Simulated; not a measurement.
C4H6OSi: results and run times by method

C4H6OSi (SMILES C=C1C=C[SiH2]O1) has 12 atoms, and is taken here as neutral and with spin multiplicity 1. A run at the CCSD(T)/def2-SVP level (118 basis functions) needed 16 s, on 2 threads of an Arm Neoverse V2. Every run below took under a minute.

Neighbour distances include: Si–O 1.70 Å, Si–C 1.86 Å, C–O 1.36 Å, C–C 1.34 to 1.47 Å. Single points, computed with an electronic-structure code. Hardware for each run: 2 threads of an Arm Neoverse V2.

Method   Basis                       Energy (hartree)  Correlation energy (hartree)  Wall time  Notes
MP2      def2-TZVPP (281 functions)  −519.84793        −0.97865                      8.7 s      10 frozen orbitals
CCSD(T)  def2-SVP (118 functions)    −519.37155        −0.87441                      16 s       10 frozen orbitals

No cost ratio is given, since the runs differ in settings.

Another geometry was used too. Neighbour distances include: Si–O 1.65 Å, Si–C 1.88 Å, C–O 1.36 Å, C–C 1.33 to 1.46 Å. Single point, computed with an electronic-structure code. Settings: def2-SVP (118 functions); no search from other starts. r²SCAN-D4 took 2.4 s on 2 threads of an Arm Neoverse V2. Result: energy −520.32443 hartree.

The CCSD(T)/def2-SVP run was launched with:
    dft run input.yaml --threads 2 --pin off --max-ram 4350MiB --events-out events.jsonl --progress --plain --runs-dir runs

Each time is the wall time of a single run on a host shared with other jobs, which makes it rough. The times of the program are those of a development build of December 2026. Unless noted, its times include a search for a lower state from other starts. Results belong to these settings; their convergence is not shown here.
